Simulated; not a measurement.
Timings for ErCl6: PBE, RPA@PBE and more

ErCl6 has 7 atoms, and is taken here with a charge of −3 and with spin multiplicity 4, which need not be its ground state. A run at the RPA@PBE/def2-SVP level (189 basis functions) took 1.7 min, on 4 threads of an Arm Neoverse V2, building on an earlier run.

Neighbour distances: Er–Cl 2.70 Å. Single points, computed with an electronic-structure code. Settings: unrestricted; no search from other starts; core potential; started from an earlier run. Each one ran with 4 threads of an Arm Neoverse V2.

Method     Basis                      Energy (hartree)  Correlation energy (hartree)  Wall time  Notes
PBE-D4     def2-SVP (189 functions)   −3775.09132       –                             50 s
r²SCAN-D4  def2-TZVP (318 functions)  −3776.58518       –                             4.0 min
PBE0-D4    def2-SVP (189 functions)   −3775.09711       –                             71 s
ωB97M-V    def2-TZVP (318 functions)  −3776.44466       –                             12 min
MP2        def2-SVP (189 functions)   −3770.76242       −1.87033                      57 s       34 frozen orbitals
RPA@PBE    def2-SVP (189 functions)   −3771.36300       −2.63569                      1.7 min    34 frozen orbitals

No ratio to PBE-D4/def2-SVP is drawn for the higher levels, because of different settings or a start from an earlier run. The highest filled level lies above zero in at least one run, where the extra charge is then held only by the finite basis.

The RPA@PBE/def2-SVP run was launched with:
    dft run in.yaml --threads 4 --pin off --events-out ev --progress --plain --max-ram 6963MiB

Each time is the wall time of a single run on a shared host, where other jobs can slow it. The times of the program are those of a development build of December 2026. The results hold for the settings shown, and need not be converged.
